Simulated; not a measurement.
# CH5BeNaSn at 2 levels of theory: results, times and hardware

CH5BeNaSn has 9 atoms, and is taken here as neutral and with spin multiplicity 1. A run at the CCSD(T)/def2-TZVP level (162 basis functions) finished in 21 s, on 2 threads of an Intel Xeon 6975P-C (Granite Rapids). Every run below took under a minute.

Neighbour distances include: Na–Sn 3.12 Å, Be–Sn 2.45 Å, Na–Be 2.93 Å, Be–C 1.71 Å. Single points, computed with an electronic-structure code. Settings: core potential. Hardware for each run: 2 threads of an Intel Xeon 6975P-C (Granite Rapids).

| Method | Basis | Energy (hartree) | Correlation energy (hartree) | HOMO–LUMO gap (eV) | Dipole (D) | Wall time | Notes |
| --- | --- | --- | --- | --- | --- | --- | --- |
| PBE0 | def2-TZVPD (195 functions) | −432.31403 | – | 3.05 | 5.84 | 3.6 s | also forces |
| CCSD(T) | def2-TZVP (162 functions) | −431.45136 | −0.81369 | – | – | 21 s | 6 frozen orbitals |

No cost ratio is given, since the runs differ in settings.

The CCSD(T)/def2-TZVP run was launched with `dft run input.yaml --threads 2 --pin off --max-ram 4350MiB --events-out events.jsonl --progress --plain --runs-dir runs`.

Times are wall-clock times, each measured once on a shared host, where other jobs can slow it. The times of the program are those of a development build of December 2026. Unless noted, its times include a search for a lower state from other starts. Results belong to these settings; their convergence is not shown here.
